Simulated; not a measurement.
Si4N4O2 at 3 levels of theory: results, times and hardware

Si4N4O2 has 10 atoms, and is taken here as neutral and with spin multiplicity 3, which need not be its ground state. A run at the PBE0-D4/def2-TZVP level (334 basis functions) needed 68 s, on 4 threads of an Arm Neoverse V1. Every run below took under five minutes.

Neighbour distances: Si–Si 2.36 to 2.37 Å, Si–O 1.52 Å, Si–N 1.64 to 1.85 Å. Single points, computed with an electronic-structure code. Settings: def2-TZVP (334 functions); unrestricted; no search from other starts. Hardware for each run: 4 threads of an Arm Neoverse V1.

Method     Energy (hartree)  Wall time  Notes
PBE-D4     −1526.68230       15 s       started from an earlier run
r²SCAN-D4  −1527.35333       37 s       started from an earlier run
PBE0-D4    −1526.72307       68 s

No ratio to PBE-D4 is drawn for r²SCAN-D4 or PBE0-D4, because of different settings or a start from an earlier run.

The PBE0-D4 run was launched with:
    dft run in.yaml --threads 4 --pin off --events-out ev --progress --plain --max-ram 4787MiB

Times are wall-clock times, each measured once on a shared host, where other jobs can slow it. The program was a development build of December 2026, and later builds may differ in speed. The results hold for the settings shown, and need not be converged.
